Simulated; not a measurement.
# What PBE and CCSD(T) cost for Li3Cl3

Li3Cl3 has 6 atoms, and is taken here as neutral and with spin multiplicity 1. A run at the CCSD(T)/def2-TZVPP level (183 basis functions) took 32 s, on 4 threads of an Arm Neoverse V2, building on an earlier run. Every run below took under a minute.

Neighbour distances: Li–Cl 2.18 Å. Single points, computed with an electronic-structure code. Settings: no search from other starts; started from an earlier run. Hardware for each run: 4 threads of an Arm Neoverse V2.

| Method | Basis | Energy (hartree) | Correlation energy (hartree) | HOMO–LUMO gap (eV) | Wall time | Notes |
| --- | --- | --- | --- | --- | --- | --- |
| BLYP-D4 | def2-TZVP (153 functions) | −1403.56197 | – | 5.71 | 1.4 s |  |
| PBE-D4 | def2-TZVP (153 functions) | −1402.93045 | – | 5.87 | 1.1 s |  |
| r²SCAN-D4 | def2-TZVP (153 functions) | −1403.46339 | – | 6.84 | 2.6 s |  |
| HF | def2-TZVP (153 functions) | −1401.26490 | – | 12.71 | 0.80 s |  |
| B3LYP-D4 | def2-TZVP (153 functions) | −1403.64887 | – | 7.29 | 1.5 s |  |
| LC-ωPBE | def2-TZVP (153 functions) | −1403.15246 | – | 12.14 | 1.4 s |  |
| ωB97M-V | def2-TZVP (153 functions) | −1403.48085 | – | 10.95 | 4.7 s |  |
| MP2 | def2-TZVP (153 functions) | −1401.95251 | −0.68761 | – | 0.85 s | 15 frozen orbitals |
| RPA@PBE | def2-TZVP (153 functions) | −1402.39884 | −1.17048 | – | 2.2 s | 15 frozen orbitals |
| CCSD(T) | def2-TZVPP (183 functions) | −1402.05871 | −0.79095 | – | 32 s | 15 frozen orbitals |

No ratio to PBE-D4/def2-TZVP is drawn for the higher levels, because of different settings or a start from an earlier run.

The CCSD(T)/def2-TZVPP run was launched with `dft run in.yaml --threads 4 --pin off --events-out ev --progress --plain --max-ram 3916MiB`.

Each time is the wall time of a single run on a shared host, where other jobs can slow it. The times of the program are those of a development build of December 2026. The results hold for the settings shown, and need not be converged.
